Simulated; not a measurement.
# Al4N4: results and run times by method

Al4N4 has 8 atoms, and is taken here with a charge of +1 and with spin multiplicity 2. A run at the CCSD(T)/def2-SVP level (128 basis functions) took 26 s, on 4 threads of an Intel Xeon 6975P-C (Granite Rapids), building on an earlier run. Every run below took under a minute.

Neighbour distances: Al–Al 2.73 Å, Al–N 1.73 to 2.28 Å, N–N 1.22 Å. Single points, run with an electronic-structure code. Settings: unrestricted; no search from other starts; started from an earlier run. Each run used 4 threads of an Intel Xeon 6975P-C (Granite Rapids).

| Method | Basis | Energy (hartree) | Correlation energy (hartree) | Wall time | Notes |
| --- | --- | --- | --- | --- | --- |
| LDA | def2-TZVP (272 functions) | −1182.66643 | – | 2.8 s |  |
| PBE-D4 | def2-TZVP (272 functions) | −1187.81813 | – | 6.0 s | also forces |
| r²SCAN-D4 | def2-TZVP (272 functions) | −1188.34930 | – | 21 s |  |
| LC-ωPBE | def2-TZVP (272 functions) | −1188.01021 | – | 19 s |  |
| PBE0-D4 | def2-TZVP (272 functions) | −1187.86346 | – | 23 s |  |
| CCSD(T) | def2-SVP (128 functions) | −1185.60470 | −0.90682 | 26 s | 24 frozen orbitals |

No ratio to PBE-D4/def2-TZVP is drawn for the higher levels, since the runs differ in settings. ⟨S²⟩ of the unrestricted determinant reaches 1.79, against 0.75 for a pure spin state. The T1 diagnostic reaches 0.075, so coupled cluster is less dependable here than usual.

The CCSD(T)/def2-SVP run was launched with `dft run in.yaml --threads 4 --pin off --events-out ev --progress --plain --max-ram 4787MiB`.

Each time is the wall time of a single run on a host shared with other jobs, which makes it rough. The program was a development build of December 2026, and later builds may differ in speed. The results hold for the settings shown, and need not be converged.
